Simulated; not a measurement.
# CH3GaP at 2 levels of theory: results, times and hardware

CH3GaP has 6 atoms, and is taken here with a charge of +1 and with spin multiplicity 1. A run at the r²SCAN-D4/def2-SVP level (79 basis functions) took 0.99 s, on 2 threads of an Intel Xeon Platinum 8375C (Ice Lake). Every run below took under ten seconds.

Neighbour distances: Ga–C 2.42 Å, C–P 1.64 Å, P–H 1.38 to 1.39 Å, C–H 1.10 Å. Single points, computed with an electronic-structure code. Hardware for each run: 2 threads of an Intel Xeon Platinum 8375C (Ice Lake).
- r²SCAN-D4 (def2-SVP, 79 functions; no search from other starts): 0.99 s; energy −2305.33958 hartree, HOMO–LUMO gap 3.05 eV
- HF (STO-3G, 35 functions): 0.60 s; energy −2276.60851 hartree

No ratio is drawn from the two times, since the runs differ in settings.

The r²SCAN-D4/def2-SVP run was launched with `dft run input.yaml --threads 2 --pin off --max-ram 4350MiB --events-out events.jsonl --progress --plain --runs-dir runs`.

Times are wall-clock times, each measured once on a shared host, where other jobs can slow it. The program was a development build of December 2026, and later builds may differ in speed. Unless noted, its times include a search for a lower state from other starts. The results hold for the settings shown, and need not be converged.
